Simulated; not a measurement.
# C2H7As: results and run times by method

C2H7As (SMILES [CH2][AsH2+]C) has 10 atoms, and is taken here with a charge of +1 and with spin multiplicity 2. A run at the CCSD(T)/def2-SVP level (95 basis functions) took 19 s, on 2 threads of an Intel Xeon Platinum 8259CL (Cascade Lake). Every run below took under a minute.

Neighbour distances: C–As 1.88 to 1.93 Å, As–H 1.50 Å, C–H 1.09 to 1.10 Å. Single points, computed with an electronic-structure code. Settings: unrestricted. Hardware for each run: 2 threads of an Intel Xeon Platinum 8259CL (Cascade Lake).

| Method | Basis | Energy (hartree) | Correlation energy (hartree) | Wall time | Notes |
| --- | --- | --- | --- | --- | --- |
| PBE0 | def2-TZVPD (191 functions) | −2315.61408 | – | 8.4 s | also forces |
| MP2 | def2-TZVPP (208 functions) | −2314.33528 | −0.58750 | 6.0 s | 11 frozen orbitals |
| CCSD(T) | def2-SVP (95 functions) | −2313.92664 | −0.55060 | 19 s | 11 frozen orbitals |

No ratio to PBE0/def2-TZVPD is drawn for MP2/def2-TZVPP or CCSD(T)/def2-SVP, since the runs differ in settings.

Another geometry was used too. Neighbour distances: C–As 1.87 to 1.93 Å, As–H 1.47 to 1.48 Å, C–H 1.08 to 1.10 Å. Single point, computed with an electronic-structure code. Settings: def2-SVP (95 functions); unrestricted; no search from other starts. r²SCAN-D4 took 2.4 s on 2 threads of an Intel Xeon Platinum 8259CL (Cascade Lake). Result: energy −2315.56481 hartree.

The CCSD(T)/def2-SVP run was launched with `dft run input.yaml --threads 2 --pin off --max-ram 4350MiB --events-out events.jsonl --progress --plain --runs-dir runs`.

Each time is the wall time of a single run on a shared host, where other jobs can slow it. The program was a development build of December 2026, and later builds may differ in speed. Unless noted, its times include a search for a lower state from other starts. The results hold for the settings shown, and need not be converged.
